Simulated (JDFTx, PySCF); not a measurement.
# What G₀W₀@PBE0 cost for GaHBrCl

The system is GaHBrCl in a periodic box. A run at the G₀W₀@PBE0 level (4 atoms, 1×1×1 k mesh) needed 25 s in PySCF, on 2 threads of an Intel Xeon at 2.7 GHz, building on an earlier run.

Cell: 4 atoms, edges of 13.000, 13.000 and 11.000 Å, angles of 90°. Single points, computed with PySCF 2.14.0. Settings: Gaussian basis def2-svp (all-electron); a 1×1×1 k mesh; no spin polarisation; integrals read from an earlier run. Each run used 2 threads of an Intel Xeon at 2.7 GHz.
- RPA@PBE (23 frozen bands; time includes a second solve with a finite-size correction): 33 s; correlation energy −5.573 eV/atom
- G₀W₀@PBE0 (23 frozen bands): 25 s; gap 10.21 eV

No cost ratio is given, because of a start from an earlier run. The 10.21 eV of G₀W₀@PBE0 is a quasiparticle gap; its starting point has 6.84 eV.

The cell is the same as above. Single point with forces, computed with JDFTx 1.7.0 (patched build). Settings: plane waves to 1088 eV with PseudoDojo-SR-PBE-0.5-standard with smoothed tails; a 1×1×1 k mesh; no spin polarisation. PBE result: gap 4.74 eV, largest force 0.226 eV/Å.

The G₀W₀@PBE0 run was launched with `OMP_NUM_THREADS=2 python -u run.py > log`.

Times are wall-clock times, each measured once on a host shared with other jobs, which makes it rough. Gaps lie between the cell's highest filled and lowest empty level on the k mesh. The results hold for the settings shown, and need not be converged.
